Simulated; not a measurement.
# How long does MP2 take for C4Ge3?

C4Ge3 has 7 atoms, and is taken here as neutral and with spin multiplicity 3, which need not be its ground state. A run at the MP2/def2-TZVP level (268 basis functions) took 24 s, on 4 threads of an Arm Neoverse V2, building on an earlier run. Every run below took under a minute.

Neighbour distances: Ge–Ge 2.84 Å, Ge–C 1.97 to 2.26 Å, C–C 1.34 Å. Single points, computed with an electronic-structure code. Settings: unrestricted; no search from other starts. Each one ran with 4 threads of an Arm Neoverse V2.

| Method | Basis | Energy (hartree) | Correlation energy (hartree) | Wall time | Notes |
| --- | --- | --- | --- | --- | --- |
| LDA | def2-TZVP (268 functions) | −6372.43992 | – | 4.0 s | started from an earlier run |
| PBE-D4 | def2-TZVP (268 functions) | −6382.17086 | – | 8.0 s | started from an earlier run |
| r²SCAN-D4 | def2-TZVP (268 functions) | −6383.16318 | – | 21 s | started from an earlier run |
| HF | STO-3G (74 functions) | −6304.56326 | – | 2.2 s |  |
| PBE0-D4 | def2-TZVP (268 functions) | −6382.30973 | – | 18 s | started from an earlier run |
| B2PLYP | def2-TZVP (268 functions) | −6382.04573 | – | 29 s | 31 frozen orbitals; started from an earlier run |
| MP2 | def2-TZVP (268 functions) | −6378.67129 | −1.29980 | 24 s | 31 frozen orbitals; started from an earlier run |

No ratio to PBE-D4/def2-TZVP is drawn for the higher levels, because of a start from an earlier run. ⟨S²⟩ of the unrestricted determinant reaches 2.42, against 2.00 for a pure spin state.

The MP2/def2-TZVP run was launched with `dft run in.yaml --threads 4 --pin off --events-out ev --progress --plain --max-ram 4787MiB`.

Times are wall-clock times, each measured once on a host shared with other jobs, which makes it rough. The program was a development build of December 2026, and later builds may differ in speed. The results hold for the settings shown, and need not be converged.
